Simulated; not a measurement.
# C2H9AlN: results and run times by method

C2H9AlN (SMILES C[NH2+][AlH][CH3]) has 13 atoms, and is taken here with a charge of +1 and with spin multiplicity 1. A run at the r²SCAN-D4/def2-SVP level (105 basis functions) needed 1.8 s, on 2 threads of an Intel Xeon at 2.7 GHz. Every run below took under ten seconds.

Neighbour distances include: Al–N 2.03 Å, Al–C 1.95 Å, C–N 1.49 Å, Al–H 1.52 Å. Single points, computed with an electronic-structure code. Each one ran with 2 threads of an Intel Xeon at 2.7 GHz.

| Method | Basis | Energy (hartree) | Wall time | Notes |
| --- | --- | --- | --- | --- |
| r²SCAN-D4 | def2-SVP (105 functions) | −378.30155 | 1.8 s | no search from other starts |
| HF | STO-3G (33 functions) | −372.73670 | 0.18 s |  |

No ratio is drawn from the two times, since the runs differ in settings.

The r²SCAN-D4/def2-SVP run was launched with `dft run input.yaml --threads 2 --pin off --max-ram 4350MiB --events-out events.jsonl --progress --plain --runs-dir runs`.

Times are wall-clock times, each measured once on a shared host, where other jobs can slow it. The times of the program are those of a development build of December 2026. Unless noted, its times include a search for a lower state from other starts. The results hold for the settings shown, and need not be converged.
